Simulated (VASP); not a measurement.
# Timings for MoSiAsH: PBE and r²SCAN

The system is a crystal of composition MoSiAsH. A run at the r²SCAN level (4 atoms, 7×7×5 k mesh) needed 4.1 min in VASP, with 1 MPI rank on an Intel Xeon Platinum 8375C (Ice Lake).

Starting cell: 4 atoms, space group P3m1, edges of 3.946, 3.946 and 4.834 Å, angles of 90°, 90° and 120°, 16.29 Å³ per atom. Relaxation of the atoms, computed with VASP 6.6.1. Settings: plane waves to 450 eV with PAW (As, H, Mo_sv, Si); an 8×8×6 k mesh; no spin polarisation. PBE took 39 min with 1 MPI rank on an Intel Xeon. Result: no gap.

Another cell: 4 atoms, space group P3m1, edges of 3.981, 3.981 and 4.878 Å, angles of 90°, 90° and 120°, 16.74 Å³ per atom. Single point with forces, stress and populations, computed with VASP 6.6.1. Settings: plane waves to 520 eV with PAW (As, H, Mo_sv, Si); a 7×7×5 k mesh; no spin polarisation. r²SCAN took 4.1 min with 1 MPI rank on an Intel Xeon Platinum 8375C (Ice Lake). Result: no gap, pressure −9.4 GPa, largest force 2.122 eV/Å.

The forces show that the atoms are well away from equilibrium. The time of r²SCAN includes a first step with PBE, which took 69 s.

Each step of the r²SCAN run was launched with `mpirun -np 1 vasp_std > vasp.out`.

Times are wall-clock times, each measured once on a shared host, where other jobs can slow it. The results hold for the settings shown, and need not be converged.
